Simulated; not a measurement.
How long does HSE06 take for TaSi17N24?

The system is a supercell of composition TaSi17N24 with a charge of +1 per cell. A run at the HSE06 level (42 atoms, 1×1×1 shifted k mesh) took 47 s, on 7 threads of an Arm Neoverse V2. Every run below took under a minute.

Cell: 42 atoms, edges of 7.625, 7.625 and 8.731 Å, angles of 90°, 90° and 120°, 10.47 Å³ per atom. Single points with forces, populations and analysis of states, run with an electronic-structure code. Settings: a 1×1×1 shifted k mesh; no spin polarisation; symmetry off. Each run used 7 threads of an Arm Neoverse V2.

Method  Basis        Gap (eV)  Largest force (eV/Å)  Wall time
r²SCAN  PAW, 500 eV  3.60      0.188                 13 s
HSE06   PAW, 420 eV  4.58      0.146                 47 s

No cost ratio is given, since the runs differ in settings.

The HSE06 run was launched with:
    dft run in.yaml --threads 7 --pin off --max-ram 13300MiB --runs-dir r --events-out ev --progress --plain

Times are wall-clock times, each measured once on a host shared with other jobs, which makes it rough. The program was a development build of December 2026, and later builds may differ in speed. Gaps lie between the cell's highest filled and lowest empty level on the k mesh. The 1×1×1 mesh is coarse, and a denser one would cost more. The results hold for the settings shown, and need not be converged.
